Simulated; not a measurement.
# Timings for GaB10: PBE, RPA@PBE and more

GaB10 has 11 atoms, and is taken here with a charge of −1 and with spin multiplicity 1. A run at the RPA@PBE/def2-SVPD level (238 basis functions) needed 16 s, on 4 threads of an Arm Neoverse V1, building on an earlier run. Every run below took under a minute.

Neighbour distances: Ga–B 2.02 to 2.32 Å, B–B 1.50 to 1.83 Å. Single points, run with an electronic-structure code. Settings: no search from other starts; started from an earlier run. Each one ran with 4 threads of an Arm Neoverse V1.

| Method | Basis | Energy (hartree) | Correlation energy (hartree) | HOMO–LUMO gap (eV) | Wall time | Notes |
| --- | --- | --- | --- | --- | --- | --- |
| PBE-D4 | def2-TZVPD (424 functions) | −2172.57928 | – | 1.21 | 15 s | also forces |
| B97M-V | def2-TZVPD (424 functions) | −2173.00521 | – | 1.27 | 36 s |  |
| r²SCAN-D4 | def2-TZVPD (424 functions) | −2173.06628 | – | 1.32 | 19 s |  |
| HF | def2-TZVPD (424 functions) | −2169.80751 | – | 5.94 | 20 s |  |
| PBE0-D4 | def2-TZVPD (424 functions) | −2172.63246 | – | 2.41 | 30 s |  |
| B2PLYP | def2-TZVPD (424 functions) | −2172.60262 | – | – | 39 s | 19 frozen orbitals |
| MP2 | def2-SVPD (238 functions) | −2170.40920 | −1.10705 | – | 9.0 s | 19 frozen orbitals |
| RPA@PBE | def2-SVPD (238 functions) | −2170.91377 | −1.70300 | – | 16 s | 19 frozen orbitals |

No ratio to PBE-D4/def2-TZVPD is drawn for the higher levels, since the runs differ in settings.

The RPA@PBE/def2-SVPD run was launched with `dft run in.yaml --threads 4 --pin off --events-out ev --progress --plain --max-ram 4787MiB`.

Times are wall-clock times, each measured once on a host shared with other jobs, which makes it rough. The times of the program are those of a development build of December 2026. Results belong to these settings; their convergence is not shown here.
